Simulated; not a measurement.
What r²SCAN and CCSD(T) cost for CH9GeNOSi

CH9GeNOSi (SMILES CO[SiH](N)[GeH3]) has 14 atoms, and is taken here as neutral and with spin multiplicity 1. A run at the CCSD(T)/def2-SVP level (137 basis functions) needed 37 s, on 2 threads of an Intel Xeon Platinum 8259CL (Cascade Lake).

Neighbour distances include: Ge–Si 2.37 Å, Si–O 1.68 Å, Si–N 1.72 Å, C–O 1.41 Å. Single points, run with an electronic-structure code. Each one ran with 2 threads of an Intel Xeon Platinum 8259CL (Cascade Lake).

Method   Basis                       Energy (hartree)  Correlation energy (hartree)  Wall time  Notes
MP2      def2-TZVPP (309 functions)  −2537.88631       −1.01602                      14 s       17 frozen orbitals
CCSD(T)  def2-SVP (137 functions)    −2537.19844       −0.90864                      37 s       17 frozen orbitals

No cost ratio is given, since the runs differ in settings.

Another geometry was used too. Neighbour distances include: Ge–Si 2.32 Å, Si–O 1.62 Å, Si–N 1.73 Å, C–O 1.40 Å. Single point, computed with an electronic-structure code. Settings: def2-SVP (137 functions); no search from other starts. r²SCAN-D4 took 4.2 s on 2 threads of an Intel Xeon Platinum 8259CL (Cascade Lake). Result: energy −2539.42610 hartree, HOMO–LUMO gap 6.15 eV.

The CCSD(T)/def2-SVP run was launched with:
    dft run input.yaml --threads 2 --pin off --max-ram 5220MiB --events-out events.jsonl --progress --plain --runs-dir runs

Each time is the wall time of a single run on a host shared with other jobs, which makes it rough. The program was a development build of December 2026, and later builds may differ in speed. Unless noted, its times include a search for a lower state from other starts. Results belong to these settings; their convergence is not shown here.
